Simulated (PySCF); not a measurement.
What CAM-B3LYP and PBE0 cost for C4H3F3N2S

C4H3F3N2S (SMILES FC(F)(F)Cc1ncsn1) has 13 atoms, and is taken here as neutral and with spin multiplicity 1. A TDDFT calculation at the PBE0/def2-SVPD level (240 basis functions) finished in 62 s in PySCF, on 1 thread of an Arm Neoverse V1. Every run below took under five minutes.

Neighbour distances include: N–S 1.62 Å, C–S 1.73 Å, C–F 1.34 Å, C–N 1.29 to 1.35 Å. TDDFT calculations with polarisability, computed with PySCF 2.14.0 (with in-house routines). Settings: density fitting. Each one ran with 1 thread of an Arm Neoverse V1.

Method     Basis                      Lowest singlet excitation (eV)  HOMO–LUMO gap (eV)  Wall time  Notes
CAM-B3LYP  pcSseg-1 (192 functions)   5.31                            9.04                44 s       3 singlets and 5 triplets
PBE0       def2-SVPD (240 functions)  5.17                            6.59                62 s       6 singlets and 2 triplets

No cost ratio is given, since the runs differ in settings.

Times are wall-clock times, each measured once on a shared host, where other jobs can slow it. The results hold for the settings shown, and need not be converged.
